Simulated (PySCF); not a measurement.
# The cost of calculations on C6H6FN

C6H6FN (SMILES [H]N=C1C(F)CC1C#C) has 14 atoms, and is taken here as neutral and with spin multiplicity 1. An NMR calculation at the PBE0/pcSseg-1 level (166 basis functions) needed 21 s in PySCF, on 1 thread of an AMD EPYC 7R13 (Zen 3). Every run below took under a minute.

Neighbour distances include: C–F 1.37 Å, C–N 1.24 Å, C–C 1.20 to 1.55 Å, N–H 1.02 Å. NMR calculations with field gradients, run with PySCF 2.14.0 (with in-house routines). Settings: density fitting. Each one ran with 1 thread of an AMD EPYC 7R13 (Zen 3).

| Method | Basis | Mean C shielding (ppm) | Mean H shielding (ppm) | HOMO–LUMO gap (eV) | Wall time | Notes |
| --- | --- | --- | --- | --- | --- | --- |
| PW91 | def2-SVP (142 functions) | 113.3 | 27.36 | 4.04 | 21 s | also a triplet excitation |
| PBE0 | pcSseg-1 (166 functions) | 102.4 | 27.17 | 6.55 | 21 s | also fields on a grid |

No ratio is drawn from the two times, since the runs differ in settings.

Times are wall-clock times, each measured once on a host shared with other jobs, which makes it rough. Results belong to these settings; their convergence is not shown here.
